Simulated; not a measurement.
# SiSbNH2F: results and run times by method

SiSbNH2F (SMILES [F][Sb]=[N+]=[SiH2]) has 6 atoms, and is taken here with a charge of +1 and with spin multiplicity 1. A run at the r²SCAN-D4/def2-SVP level (82 basis functions) finished in 1.5 s, on 2 threads of an Arm Neoverse V2. Every run below took under ten seconds.

Neighbour distances: Sb–F 2.00 Å, Sb–N 1.86 Å, Si–N 1.65 Å, Si–H 1.46 Å. Single points, run with an electronic-structure code. Hardware for each run: 2 threads of an Arm Neoverse V2.

| Method | Basis | Energy (hartree) | HOMO–LUMO gap (eV) | Wall time | Notes |
| --- | --- | --- | --- | --- | --- |
| r²SCAN-D4 | def2-SVP (82 functions) | −685.03464 | 3.61 | 1.5 s | no search from other starts; core potential |
| HF | STO-3G (48 functions) | −6689.68010 | – | 0.32 s |  |

No ratio is drawn from the two times, since the runs differ in settings.

The r²SCAN-D4/def2-SVP run was launched with `dft run input.yaml --threads 2 --pin off --max-ram 4350MiB --events-out events.jsonl --progress --plain --runs-dir runs`.

Times are wall-clock times, each measured once on a shared host, where other jobs can slow it. The times of the program are those of a development build of December 2026. Unless noted, its times include a search for a lower state from other starts. Results belong to these settings; their convergence is not shown here.
